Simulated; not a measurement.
CH4AlBN at 6 levels of theory: results, times and hardware

CH4AlBN has 8 atoms, and is taken here with a charge of +1 and with spin multiplicity 1. A run at the CCSD(T)/def2-TZVPP level (191 basis functions) took 30 s, on 2 threads of an Arm Neoverse V2. Every run below took under a minute.

Neighbour distances include: Al–B 2.16 Å, C–N 1.15 Å, B–C 1.54 Å, Al–H 1.57 Å. Single points, computed with an electronic-structure code. Settings: def2-TZVPP (191 functions). Each one ran with 2 threads of an Arm Neoverse V2.

Method     Energy (hartree)  Correlation energy (hartree)  HOMO–LUMO gap (eV)  Wall time  Notes
PBE-D4     −361.94106        –                             –                   1.4 s
r²SCAN-D4  −362.13412        –                             –                   3.1 s
B3LYP-D4   −362.27685        –                             –                   2.4 s
PBE0-D4    −361.97065        –                             3.78                2.4 s
ωB97M-V    −362.16682        –                             –                   7.0 s
CCSD(T)    −361.53647        −0.55287                      –                   30 s       8 frozen orbitals

On like hardware and at like settings, r²SCAN-D4 took about 2.1 times as long as PBE-D4, ωB97M-V about 4.8 times and CCSD(T) about 20 times.

The CCSD(T) run was launched with:
    dft run in.yaml --threads 2 --pin off --events-out ev --progress --plain --max-ram 4352MiB

Times are wall-clock times, each measured once on a shared host, where other jobs can slow it. The times of the program are those of a development build of December 2026. Unless noted, its times include a search for a lower state from other starts. The results hold for the settings shown, and need not be converged.
